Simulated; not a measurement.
# How long does CCSD(T) take for C2H8ClNOSn?

C2H8ClNOSn (SMILES C[O][Sn]([CH3])([NH2])[Cl]) has 14 atoms, and is taken here as neutral and with spin multiplicity 1. A run at the CCSD(T)/def2-TZVPP level (328 basis functions) took 20 s, on one NVIDIA H100 GPU and 2 threads of an AMD EPYC 7R13 (Zen 3). Every run below took under a minute.

Neighbour distances include: Sn–Cl 2.35 Å, Sn–O 1.95 Å, Sn–N 2.00 Å, Sn–C 2.12 Å. Single points, run with an electronic-structure code. Settings: core potential. Each one ran with one NVIDIA H100 GPU and 2 threads of an AMD EPYC 7R13 (Zen 3).

| Method | Basis | Energy (hartree) | Correlation energy (hartree) | HOMO–LUMO gap (eV) | Dipole (D) | Wall time | Notes |
| --- | --- | --- | --- | --- | --- | --- | --- |
| PBE-D4 | def2-TZVPP (328 functions) | −885.23576 | – | 4.43 | 1.79 | 14 s | also forces |
| r²SCAN-D4 | def2-TZVPP (328 functions) | −885.61495 | – | 5.06 | 1.85 | 14 s | also forces |
| B3LYP-D4 | def2-TZVPP (328 functions) | −885.79040 | – | 6.34 | 1.81 | 12 s | also forces |
| PBE0-D4 | def2-TZVPP (328 functions) | −885.29742 | – | 6.93 | – | 9.0 s |  |
| ωB97X-V | def2-TZVPP (328 functions) | −885.52797 | – | 11.48 | – | 12 s |  |
| B2PLYP | def2-TZVPP (328 functions) | −885.17099 | – | – | – | 12 s | 13 frozen orbitals |
| MP2 | def2-QZVPP (620 functions) | −884.36831 | −1.61430 | – | – | 10 s | 13 frozen orbitals |
| CCSD(T) | def2-TZVPP (328 functions) | −884.14252 | −1.41441 | – | – | 20 s | 13 frozen orbitals |

No ratio to PBE-D4/def2-TZVPP is drawn for the higher levels, because of different settings or a GPU on a shared host.

The CCSD(T)/def2-TZVPP run was launched with `dft run in.yaml --threads 2 --pin off --events-out ev --progress --plain --max-ram 32768MiB --backend cuda --devices 0, --max-vram 18GiB`.

Times are wall-clock times, each measured once on a host shared with other jobs, which makes it rough. Other jobs may have used the GPU too. The program was a development build of December 2026, and later builds may differ in speed. Unless noted, its times include a search for a lower state from other starts. The results hold for the settings shown, and need not be converged.
